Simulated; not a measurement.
# How long does CCSD(T) take for CH7FSi3?

CH7FSi3 has 12 atoms, and is taken here as neutral and with spin multiplicity 1. A run at the CCSD(T)/def2-TZVPP level (286 basis functions) took 93 s, on 4 threads of an Intel Xeon Platinum 8559C (Emerald Rapids).

Neighbour distances include: Si–Si 2.33 to 2.48 Å, Si–F 1.60 Å, Si–C 1.81 to 1.97 Å, Si–H 1.48 to 1.74 Å. Single points, computed with an electronic-structure code. Each run used 4 threads of an Intel Xeon Platinum 8559C (Emerald Rapids).

| Method | Basis | Energy (hartree) | Correlation energy (hartree) | HOMO–LUMO gap (eV) | Dipole (D) | Wall time | Notes |
| --- | --- | --- | --- | --- | --- | --- | --- |
| PBE-D4 | def2-TZVPP (286 functions) | −1010.14576 | – | 3.47 | 1.56 | 2.4 s | also forces |
| r²SCAN-D4 | def2-TZVPP (286 functions) | −1010.59558 | – | 3.82 | 1.67 | 3.8 s | also forces |
| PBE0-D4 | def2-TZVPP (286 functions) | −1010.23625 | – | 5.24 | – | 3.2 s |  |
| ωB97M-V | def2-TZVPP (286 functions) | −1010.61947 | – | 9.09 | 1.68 | 8.0 s | also forces |
| ωB97X-V | def2-TZVPP (286 functions) | −1010.55281 | – | 9.40 | – | 6.0 s |  |
| B2PLYP | def2-TZVPP (286 functions) | −1010.27788 | – | – | – | 4.8 s | 17 frozen orbitals |
| MP2 | def2-QZVPP (534 functions) | −1009.15817 | −0.85356 | – | – | 19 s | 17 frozen orbitals |
| CCSD(T) | def2-TZVPP (286 functions) | −1009.15541 | −0.88404 | – | – | 93 s | 17 frozen orbitals |

At the same numerical settings on the same kind of machine, r²SCAN-D4/def2-TZVPP took about 1.6 times as long as PBE-D4/def2-TZVPP, and ωB97M-V/def2-TZVPP about 3.4 times. No ratio to PBE-D4/def2-TZVPP is drawn for the other higher levels, since the runs differ in settings.

The CCSD(T)/def2-TZVPP run was launched with `dft run in.yaml --threads 4 --pin off --events-out ev --progress --plain --max-ram 10444MiB`.

Each time is the wall time of a single run on a host shared with other jobs, which makes it rough. The program was a development build of December 2026, and later builds may differ in speed. Unless noted, its times include a search for a lower state from other starts. The results hold for the settings shown, and need not be converged.
